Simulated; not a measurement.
# How long does CCSD(T) take for CH6AlFO?

CH6AlFO has 10 atoms, and is taken here as neutral and with spin multiplicity 1. A run at the CCSD(T)/def2-TZVPP level (219 basis functions) needed 41 s, on 4 threads of an Intel Xeon Platinum 8488C (Sapphire Rapids).

Neighbour distances include: Al–F 1.66 Å, Al–O 1.85 Å, Al–C 1.93 Å, Al–H 1.77 to 1.79 Å. The geometry comes from a search for a transition state. Single points, run with an electronic-structure code. Hardware for each run: 4 threads of an Intel Xeon Platinum 8488C (Sapphire Rapids).

| Method | Basis | Energy (hartree) | Correlation energy (hartree) | HOMO–LUMO gap (eV) | Wall time | Notes |
| --- | --- | --- | --- | --- | --- | --- |
| BLYP-D4 | def2-TZVPP (219 functions) | −459.36982 | – | – | 1.1 s |  |
| PBE-D4 | def2-TZVPP (219 functions) | −459.03353 | – | – | 1.2 s |  |
| B97M-V | def2-TZVPP (219 functions) | −459.28651 | – | – | 4.4 s |  |
| r²SCAN-D4 | def2-TZVPP (219 functions) | −459.27727 | – | – | 1.9 s |  |
| HF | STO-3G (30 functions) | −451.78087 | – | – | 0.10 s |  |
| B3LYP-D4 | def2-TZVPP (219 functions) | −459.44342 | – | – | 1.3 s |  |
| PBE0-D4 | def2-TZVPP (219 functions) | −459.06251 | – | 8.26 | 1.4 s |  |
| ωB97M-V | def2-TZVPP (219 functions) | −459.30350 | – | – | 3.8 s |  |
| PBE-QIDH | def2-TZVPP (219 functions) | −458.94644 | – | – | 2.9 s | 8 frozen orbitals |
| MP2 | def2-QZVPP (421 functions) | −458.63103 | −0.85980 | – | 11 s | 8 frozen orbitals |
| RPA@PBE | def2-TZVPP (219 functions) | −458.97200 | −1.26836 | – | 2.8 s | 8 frozen orbitals |
| CCSD(T) | def2-TZVPP (219 functions) | −458.60054 | −0.84777 | – | 41 s | 8 frozen orbitals |

On like hardware and at like settings, PBE-QIDH/def2-TZVPP took about 2.4 times as long as PBE-D4/def2-TZVPP, RPA@PBE/def2-TZVPP about 2.3 times and CCSD(T)/def2-TZVPP about 34 times. No ratio to PBE-D4/def2-TZVPP is drawn for MP2/def2-QZVPP, since the runs differ in settings.

The CCSD(T)/def2-TZVPP run was launched with `dft run in.yaml --threads 4 --pin off --events-out ev --progress --plain --max-ram 9574MiB`.

Times are wall-clock times, each measured once on a host shared with other jobs, which makes it rough. The program was a development build of December 2026, and later builds may differ in speed. Unless noted, its times include a search for a lower state from other starts. Results belong to these settings; their convergence is not shown here.
